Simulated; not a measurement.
# Timings for BaMg2P2: PBE, HSE06 and more

The system is a crystal of composition BaMg2P2. A run at the HSE06 level (5 atoms, 6×6×2 k mesh) took 1.8 min, on 4 threads of an Intel Xeon at 2.5 GHz (Skylake/Cascade Lake).

Cell: 5 atoms, space group P-3m1, edges of 4.368, 4.368 and 7.606 Å, angles of 90°, 90° and 120°, 25.13 Å³ per atom. Single points with forces and stress, run with an electronic-structure code. Settings: a 6×6×2 k mesh; no spin polarisation.

| Method | Basis | Gap (eV) | Pressure (GPa) | Largest force (eV/Å) | Wall time | Hardware | Notes |
| --- | --- | --- | --- | --- | --- | --- | --- |
| PBE | PAW, 420 eV | 1.17 | 0.4 | 0.107 | 2.3 s | 4 threads, Intel Xeon at 2.5 GHz (Skylake/Cascade Lake) |  |
| r²SCAN | PAW, 500 eV | 1.48 | 0.0 | 0.006 | 2.8 s | 4 threads, Arm Neoverse V2 | also fields on a grid |
| HSE06 | PAW, 420 eV | 1.79 | −0.3 | 0.040 | 1.8 min | 4 threads, Intel Xeon at 2.5 GHz (Skylake/Cascade Lake) |  |
| PBE0 | PAW, 420 eV | 2.44 | −0.3 | 0.040 | 58 s | 4 threads, Arm Neoverse V2 | also bands on a path |

At the same numerical settings on the same kind of machine, HSE06 took about 45 times as long as PBE. No ratio to PBE is drawn for r²SCAN or PBE0, since the runs differ in hardware and settings. From PBE to HSE06 the gap goes from 1.17 to 1.79 eV.

Starting cell: 5 atoms, space group P-3m1, edges of 4.383, 4.383 and 7.597 Å, angles of 90°, 90° and 120°, 25.28 Å³ per atom. Relaxations of cell and atoms, computed with an electronic-structure code. Settings: a 6×6×4 k mesh; no spin polarisation. Hardware for each run: 4 threads of an Arm Neoverse V2.

| Method | Basis | Relaxed volume (Å³/atom) | Gap (eV) | Wall time |
| --- | --- | --- | --- | --- |
| LDA | PAW, 420 eV | 23.82 | 1.04 | 5.0 s |
| r²SCAN | PAW, 500 eV | 25.13 | 1.48 | 9.6 s |

No ratio is drawn from the two times, since the runs differ in settings.

The HSE06 run was launched with `dft run input.yaml --threads 4 --pin off --max-ram 4608MiB --backend cpu --events-out ev --progress --plain --runs-dir out`.

Times are wall-clock times, each measured once on a shared host, where other jobs can slow it. The program was a development build of December 2026, and later builds may differ in speed. Gaps are read on the k mesh, which can miss the band edges. The results hold for the settings shown, and need not be converged.
